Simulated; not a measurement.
# Timings for MoO2F2: PBE, PBE0 and more

MoO2F2 has 5 atoms, and is taken here with a charge of +1 and with spin multiplicity 2. A run at the PBE0-D4/def2-TZVP level (164 basis functions) finished in 3.1 s, on 4 threads of an Arm Neoverse V1, building on an earlier run. Every run below took under ten seconds.

Neighbour distances: Mo–F 1.85 Å, Mo–O 1.69 Å. Single points, run with an electronic-structure code. Settings: def2-TZVP (164 functions); unrestricted; no search from other starts; core potential; started from an earlier run. Each one ran with 4 threads of an Arm Neoverse V1.

| Method | Energy (hartree) | Wall time |
| --- | --- | --- |
| PBE-D4 | −417.98276 | 2.1 s |
| r²SCAN-D4 | −418.15780 | 4.4 s |
| PBE0-D4 | −417.87746 | 3.1 s |

No ratio to PBE-D4 is drawn for r²SCAN-D4 or PBE0-D4, because of a start from an earlier run.

The PBE0-D4 run was launched with `dft run in.yaml --threads 4 --pin off --events-out ev --progress --plain --max-ram 3916MiB`.

Times are wall-clock times, each measured once on a host shared with other jobs, which makes it rough. The program was a development build of December 2026, and later builds may differ in speed. The results hold for the settings shown, and need not be converged.
